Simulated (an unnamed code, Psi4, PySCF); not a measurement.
# The cost of calculations on C2H5O

C2H5O (SMILES [CH2+]OC) has 8 atoms, and is taken here with a charge of +1 and with spin multiplicity 1. A run at the CCSD(T)/def2-TZVPP level (163 basis functions) needed 19 s in the unnamed code, on 2 threads of an Arm Neoverse V1.

Neighbour distances: C–O 1.23 to 1.47 Å, C–H 1.09 Å. Single points, run with the unnamed code. Settings: def2-TZVPP (163 functions). Each run used 2 threads of an Arm Neoverse V1.

| Method | Energy (hartree) | Correlation energy (hartree) | HOMO–LUMO gap (eV) | Wall time | Notes |
| --- | --- | --- | --- | --- | --- |
| PBE-D4 | −153.98168 | – | – | 1.2 s |  |
| r²SCAN-D4 | −154.08020 | – | – | 2.5 s |  |
| B3LYP-D4 | −154.18074 | – | – | 1.4 s |  |
| PBE0-D4 | −153.99098 | – | 7.94 | 1.4 s |  |
| ωB97M-V | −154.10030 | – | – | 4.8 s |  |
| CCSD(T) | −153.86856 | −0.59839 | – | 19 s | 3 frozen orbitals |

With matching settings and hardware, r²SCAN-D4 took about 2.0 times as long as PBE-D4, ωB97M-V about 3.8 times and CCSD(T) about 15 times.

Another geometry was used too. Neighbour distances: C–O 1.35 to 1.41 Å, C–H 1.08 to 1.10 Å. Single points, computed with Psi4 1.11. Settings: aug-cc-pVDZ (114 functions). Each run used 1 thread of an Intel Xeon Platinum 8259CL (Cascade Lake).

| Method | Energy (hartree) | Correlation energy (hartree) | HOMO–LUMO gap (eV) | Notes |
| --- | --- | --- | --- | --- |
| ωB97M-V | −154.02614 | – | 11.05 |  |
| DSD-PBEP86 | −153.79474 | – | – | 3 frozen orbitals; density fitting for correlation |
| MP3 | −153.68441 | −0.49249 | – | 3 frozen orbitals |

No ratio to ωB97M-V is drawn for DSD-PBEP86 or MP3, since the runs differ in settings.

Another geometry was used too. Neighbour distances: C–O 1.23 to 1.46 Å, C–H 1.10 Å. Single points, computed with PySCF 2.14.0 (with in-house routines). Settings: def2-TZVP (123 functions); density fitting. Hardware for each run: 1 thread of an Arm Neoverse V1.

| Method | Energy (hartree) | HOMO–LUMO gap (eV) |
| --- | --- | --- |
| HF | −153.26706 | 16.13 |
| HSE06 | −154.00076 | 7.04 |

The CCSD(T)/def2-TZVPP run was launched with `dft run in.yaml --threads 2 --pin off --events-out ev --progress --plain --max-ram 4352MiB`.

Times are wall-clock times, each measured once on a host shared with other jobs, which makes it rough. The times of the unnamed code are those of a development build of December 2026. Unless noted, its times include a search for a lower state from other starts. The results hold for the settings shown, and need not be converged.
